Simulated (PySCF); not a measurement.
# CH5ClF2Si2: results and run times by method

CH5ClF2Si2 (SMILES FC(F)([SiH3])[SiH2]Cl) has 11 atoms, and is taken here as neutral and with spin multiplicity 1. An NMR calculation at the B3LYP/pcSseg-1 level (148 basis functions) took 13 s in PySCF, on 1 thread of an Arm Neoverse V1.

Neighbour distances: Si–Cl 2.06 Å, Si–C 1.92 to 1.93 Å, C–F 1.37 to 1.38 Å, Si–H 1.49 Å. NMR calculations, computed with PySCF 2.14.0 (with in-house routines). Settings: pcSseg-1 (148 functions); density fitting. Each one ran with 1 thread of an Arm Neoverse V1.

| Method | Mean C shielding (ppm) | Mean H shielding (ppm) | HOMO–LUMO gap (eV) | Wall time |
| --- | --- | --- | --- | --- |
| BLYP | 32.6 | 26.96 | 5.51 | 20 s |
| PBE | 39.0 | 26.67 | 5.43 | 19 s |
| B3LYP | 41.7 | 27.01 | 7.40 | 13 s |
| B97-2 | 51.0 | 27.00 | 7.57 | 14 s |
| PBE0 | 50.0 | 26.79 | 7.80 | 14 s |

On like hardware and at like settings, PBE0 took about 0.74 times as long as PBE. A ratio under one can come from fewer iterations or a quieter host.

Each time is the wall time of a single run on a host shared with other jobs, which makes it rough. Results belong to these settings; their convergence is not shown here.
